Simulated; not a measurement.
# Timings for HfTi3O8: PBE, HSE06 and more

The system is a crystal of composition HfTi3O8. A run at the HSE06 level (12 atoms, 4×2×4 k mesh) needed 1.9 min, on one NVIDIA H100 GPU and 2 threads of an AMD EPYC 7R13 (Zen 3).

Cell: 12 atoms, space group Pmm2, edges of 3.726, 6.273 and 5.681 Å, angles of 90°, 11.07 Å³ per atom. Single points with forces, stress and bands on a path, computed with an electronic-structure code. Settings: no spin polarisation. Each run used one NVIDIA H100 GPU and 2 threads of an AMD EPYC 7R13 (Zen 3).
- PBE (plane waves to 420 eV with PAW; 8×4×4 mesh): 9.3 s; gap 2.89 eV, pressure 5.1 GPa, largest force 0.243 eV/Å
- r²SCAN (plane waves to 500 eV with PAW; 8×4×4 mesh): 9.4 s; gap 3.28 eV, pressure 0.0 GPa, largest force 0.002 eV/Å
- HSE06 (plane waves to 420 eV with PAW; 4×2×4 mesh; also fields on a grid): 1.9 min; gap 4.60 eV, pressure −1.8 GPa, largest force 0.386 eV/Å
- PBE0 (plane waves to 420 eV with PAW; 4×2×4 mesh): 58 s; gap 5.36 eV, pressure −1.9 GPa, largest force 0.388 eV/Å

No ratio to PBE is drawn for r²SCAN, HSE06 or PBE0, since the runs differ in settings.

Starting cell: 12 atoms, space group Pmm2, edges of 3.803, 6.200 and 6.507 Å, angles of 90°, 12.78 Å³ per atom. Relaxations of cell and atoms, computed with an electronic-structure code. Settings: a 6×4×4 k mesh; no spin polarisation. Hardware for each run: one NVIDIA H100 GPU and 2 threads of an AMD EPYC 7R13 (Zen 3).
- PBEsol (plane waves to 420 eV with PAW; also fields on a grid): 98 s; relaxed volume 11.12 Å³/atom, gap 2.95 eV
- r²SCAN (plane waves to 500 eV with PAW): 71 s; relaxed volume 11.07 Å³/atom, gap 3.30 eV

No ratio is drawn from the two times, since the runs differ in settings.

Times are wall-clock times, each measured once on a shared host, where other jobs can slow it. Other jobs may have used the GPU too. The times of the program are those of a development build of December 2026. Gaps are read on the k mesh, which can miss the band edges. Results belong to these settings; their convergence is not shown here.
